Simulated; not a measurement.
What PBE and CCSDT cost for GaSiHO

GaSiHO has 4 atoms, and is taken here with a charge of +1 and with spin multiplicity 4, which need not be its ground state. A run at the CCSDT/STO-3G level (33 basis functions) took 25 s, on 1 thread of an Arm Neoverse V1. Every run below took under a minute.

Neighbour distances: Ga–O 1.82 Å, Si–O 1.63 Å, Si–H 1.50 Å. Single points, computed with an electronic-structure code. Hardware for each run: 1 thread of an Arm Neoverse V1.

Method   Basis                   Energy (hartree)  Correlation energy (hartree)  Wall time  Notes
BLYP     cc-pVDZ (64 functions)  −2289.82547       –                             7.0 s      unrestricted
PBE      cc-pVDZ (64 functions)  −2289.24025       –                             7.0 s      unrestricted
r²SCAN   cc-pVDZ (64 functions)  −2289.68458       –                             13 s       unrestricted; also forces
HF       cc-pVDZ (64 functions)  −2287.26815       –                             7.0 s      unrestricted
B3LYP    cc-pVDZ (64 functions)  −2289.81937       –                             6.5 s      unrestricted
PBE0     cc-pVDZ (64 functions)  −2289.29829       –                             7.0 s      unrestricted; also forces
ωB97M-V  cc-pVDZ (64 functions)  −2289.59895       –                             36 s       unrestricted; also forces
B2PLYP   cc-pVDZ (64 functions)  −2289.15466       –                             8.0 s      20 frozen orbitals; unrestricted
RPA@PBE  cc-pVDZ (64 functions)  −2287.70028       −0.48540                      11 s       20 frozen orbitals; unrestricted
CCSD(T)  cc-pVDZ (64 functions)  −2287.57110       −0.30661                      2.9 s      20 frozen orbitals; restricted open-shell; no search from other starts
CCSDT    STO-3G (33 functions)   −2260.96454       −0.15144                      25 s       15 frozen orbitals; unrestricted

No ratio to PBE/cc-pVDZ is drawn for the higher levels, because of different settings or searches for a lower state. ⟨S²⟩ of the unrestricted determinant reaches 3.98, against 3.75 for a pure spin state. The T1 diagnostic reaches 0.075, so coupled cluster is less dependable here than usual.

The CCSDT/STO-3G run was launched with:
    dft run in.yaml --threads 1 --pin off --events-out ev --progress --plain --max-ram 2393MiB

Each time is the wall time of a single run on a host shared with other jobs, which makes it rough. The program was a development build of December 2026, and later builds may differ in speed. Unless noted, its times include a search for a lower state from other starts. Results belong to these settings; their convergence is not shown here.
